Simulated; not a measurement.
# Timings for CH3F2In: r²SCAN and PBE0

CH3F2In (SMILES [CH3][In]([F])[F]) has 7 atoms, and is taken here as neutral and with spin multiplicity 3, which need not be its ground state. A run at the PBE0/def2-TZVPD level (200 basis functions) needed 9.3 s, on 2 threads of an Intel Xeon Platinum 8488C (Sapphire Rapids). Every run below took under ten seconds.

Neighbour distances: In–F 1.96 Å, In–C 2.15 Å, C–H 1.10 Å. Single point, run with an electronic-structure code. Settings: def2-TZVPD (200 functions); unrestricted; core potential. PBE0 took 9.3 s on 2 threads of an Intel Xeon Platinum 8488C (Sapphire Rapids). Result: energy −429.47718 hartree.

Another geometry was used too. Neighbour distances: In–F 1.97 Å, In–C 2.22 Å, C–H 1.08 Å. Single point, computed with an electronic-structure code. Settings: def2-SVP (83 functions); unrestricted; no search from other starts; core potential. r²SCAN-D4 took 1.8 s on 2 threads of an Intel Xeon Platinum 8488C (Sapphire Rapids). Result: energy −429.38472 hartree.

The PBE0/def2-TZVPD run was launched with `dft run input.yaml --threads 2 --pin off --max-ram 4350MiB --events-out events.jsonl --progress --plain --runs-dir runs`.

Times are wall-clock times, each measured once on a host shared with other jobs, which makes it rough. The program was a development build of December 2026, and later builds may differ in speed. Unless noted, its times include a search for a lower state from other starts. Results belong to these settings; their convergence is not shown here.
